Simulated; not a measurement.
# BSiH3SF2: results and run times by method

BSiH3SF2 has 8 atoms, and is taken here as neutral and with spin multiplicity 1. A run at the r²SCAN-D4/def2-SVP level (93 basis functions) took 0.58 s, on 2 threads of an AMD EPYC 9R45 (Zen 5). Every run below took under ten seconds.

Neighbour distances include: S–F 1.69 Å, Si–F 1.63 Å, B–S 1.73 Å, Si–H 1.49 Å. No bond of normal length joins BH2SF and SiHF, which come within 2.31 Å. Single points, run with an electronic-structure code. Each one ran with 2 threads of an AMD EPYC 9R45 (Zen 5).

| Method | Basis | Energy (hartree) | Wall time | Notes |
| --- | --- | --- | --- | --- |
| r²SCAN-D4 | def2-SVP (93 functions) | −913.42548 | 0.58 s | no search from other starts |
| HF | STO-3G (36 functions) | −900.89084 | 0.08 s |  |

No ratio is drawn from the two times, since the runs differ in settings.

The r²SCAN-D4/def2-SVP run was launched with `dft run input.yaml --threads 2 --pin off --max-ram 4350MiB --events-out events.jsonl --progress --plain --runs-dir runs`.

Times are wall-clock times, each measured once on a shared host, where other jobs can slow it. The program was a development build of December 2026, and later builds may differ in speed. Unless noted, its times include a search for a lower state from other starts. Results belong to these settings; their convergence is not shown here.
